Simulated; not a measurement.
# What PBE0 and B2PLYP cost for C16H21B

C16H21B (SMILES C=C(C)C12CC(B3C=CC=CC(C)C=C3)(C1)C2) has 38 atoms, and is taken here as neutral and with spin multiplicity 1. A run at the B2PLYP/def2-TZVP level (653 basis functions) took 18 s, on 8 threads of an AMD EPYC 9R45 (Zen 5). Every run below took under a minute.

Neighbour distances: C–C 1.35 to 1.58 Å, B–C 1.55 to 1.58 Å, C–H 1.10 to 1.11 Å. Single points, run with an electronic-structure code. Settings: def2-TZVP (653 functions). Each run used 8 threads of an AMD EPYC 9R45 (Zen 5).

| Method | Energy (hartree) | Wall time | Notes |
| --- | --- | --- | --- |
| PBE0-D4 | −646.52487 | 8.1 s |  |
| B2PLYP | −646.66065 | 18 s | 17 frozen orbitals; no search from other starts |

No cost ratio is given, since the runs differ in settings.

The B2PLYP run was launched with `dft run input.yaml --threads 8 --pin off --max-ram 27840MiB --events-out events.jsonl --progress --plain --runs-dir runs`.

Times are wall-clock times, each measured once on a shared host, where other jobs can slow it. The program was a development build of December 2026, and later builds may differ in speed. Unless noted, its times include a search for a lower state from other starts. Results belong to these settings; their convergence is not shown here.
